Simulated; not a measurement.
The cost of calculations on Si18N23F

The system is a supercell of composition Si18N23F with a charge of +1 per cell. A run at the HSE06 level (42 atoms, 1×1×1 shifted k mesh) needed 12 s, on one NVIDIA H100 GPU and 4 threads of an AMD EPYC 7R13 (Zen 3). Every run below took under a minute.

Cell: 42 atoms, edges of 7.625, 7.625 and 8.731 Å, angles of 90°, 90° and 120°, 10.47 Å³ per atom. Single points with forces, populations and analysis of states, computed with an electronic-structure code. Settings: a 1×1×1 shifted k mesh; spin-polarised; symmetry off. Each one ran with one NVIDIA H100 GPU and 4 threads of an AMD EPYC 7R13 (Zen 3).

Method  Basis        Gap (eV)  Largest force (eV/Å)  Net moment (μB)  Wall time  Notes
r²SCAN  PAW, 500 eV  2.17      0.484                 1.00             4.4 s
HSE06   PAW, 420 eV  2.70      0.525                 1.00             12 s       also fields on a grid

No cost ratio is given, since the runs differ in settings.

The HSE06 run was launched with:
    dft run in.yaml --threads 4 --pin off --max-ram 42750MiB --runs-dir r --events-out ev --progress --plain --backend cuda --devices 0, --max-vram 37GiB

Each time is the wall time of a single run on a host shared with other jobs, which makes it rough. Other jobs may have used the GPU too. The times of the program are those of a development build of December 2026. With spin, its times can include a search for a lower state. Gaps lie between the cell's highest filled and lowest empty level on the k mesh. The 1×1×1 mesh is coarse, and a denser one would cost more. Results belong to these settings; their convergence is not shown here.
